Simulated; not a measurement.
# C2H4BrNO: results and run times by method

C2H4BrNO (SMILES C=C.O=NBr) has 9 atoms, and is taken here as neutral and with spin multiplicity 1. A run at the MP2/def2-SVPD level (156 basis functions) finished in 28 s, on 1 thread of an Intel Xeon at 2.5 GHz (Skylake/Cascade Lake).

Neighbour distances: N–Br 2.05 Å, N–O 1.16 Å, C–C 1.34 Å, C–H 1.08 Å. No bond of normal length joins NOBr and C2H4, which come within 2.10 Å. Single points, run with an electronic-structure code. Settings: def2-SVPD (156 functions). Each one ran with 1 thread of an Intel Xeon at 2.5 GHz (Skylake/Cascade Lake).

| Method | Energy (hartree) | Correlation energy (hartree) | Wall time | Notes |
| --- | --- | --- | --- | --- |
| PBE-D4 | −2781.56182 | – | 8.4 s |  |
| revPBE-D3(BJ) | −2781.92552 | – | 8.1 s |  |
| r²SCAN+rVV10 | −2781.94296 | – | 20 s |  |
| HF | −2779.14648 | – | 13 s |  |
| HSE06-D4 | −2781.62471 | – | 14 s |  |
| ωB97M-V | −2781.92832 | – | 38 s |  |
| ωB97X-V | −2781.84725 | – | 39 s |  |
| B2PLYP | −2781.56886 | – | 35 s | 13 frozen orbitals |
| MP2 | −2780.07567 | −0.92916 | 28 s | 13 frozen orbitals |

At the same numerical settings on the same kind of machine, r²SCAN+rVV10 took about 2.4 times as long as PBE-D4, ωB97M-V about 4.5 times and B2PLYP about 4.1 times. No ratio to PBE-D4 is drawn for MP2, because of searches for a lower state.

The MP2 run was launched with `dft run run.yaml --threads 1 --pin off --max-ram 2610MiB --events-out events.jsonl --progress --plain --runs-dir runs`.

Each time is the wall time of a single run on a host shared with other jobs, which makes it rough. The times of the program are those of a development build of December 2026. Unless noted, its times include a search for a lower state from other starts. The results hold for the settings shown, and need not be converged.
